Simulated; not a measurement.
CH2BrClFGa at 4 levels of theory: results, times and hardware

CH2BrClFGa (SMILES [F][Ga]([Br])[CH2]Cl) has 7 atoms, and is taken here as neutral and with spin multiplicity 1. A run at the CCSD(T)/def2-SVP level (120 basis functions) needed 12 s, on 2 threads of an Intel Xeon 6975P-C (Granite Rapids). Every run below took under a minute.

Neighbour distances include: Ga–Br 2.28 Å, Ga–F 1.78 Å, Ga–C 1.97 Å, C–Cl 1.78 Å. Single points, run with an electronic-structure code. Each one ran with 2 threads of an Intel Xeon 6975P-C (Granite Rapids).

Method   Basis                       Energy (hartree)  Correlation energy (hartree)  HOMO–LUMO gap (eV)  Dipole (D)  Wall time  Notes
PBE0     def2-TZVPD (252 functions)  −5097.69905       –                             6.88                1.84        8.4 s      also forces
MP2      def2-TZVPP (228 functions)  −5094.91886       −1.10224                      –                   –           4.8 s      25 frozen orbitals
CCSD(T)  def2-SVP (120 functions)    −5093.85411       −0.93328                      –                   –           12 s       25 frozen orbitals

No ratio to PBE0/def2-TZVPD is drawn for MP2/def2-TZVPP or CCSD(T)/def2-SVP, since the runs differ in settings.

Another geometry was used too. Neighbour distances include: Ga–Br 2.30 Å, Ga–F 1.75 Å, Ga–C 2.06 Å, C–Cl 1.76 Å. Single point, run with an electronic-structure code. Settings: def2-SVP (120 functions); no search from other starts. r²SCAN-D4 took 1.3 s on 2 threads of an Intel Xeon 6975P-C (Granite Rapids). Result: energy −5097.53996 hartree, HOMO–LUMO gap 4.94 eV.

The CCSD(T)/def2-SVP run was launched with:
    dft run input.yaml --threads 2 --pin off --max-ram 4350MiB --events-out events.jsonl --progress --plain --runs-dir runs

Times are wall-clock times, each measured once on a shared host, where other jobs can slow it. The times of the program are those of a development build of December 2026. Unless noted, its times include a search for a lower state from other starts. Results belong to these settings; their convergence is not shown here.
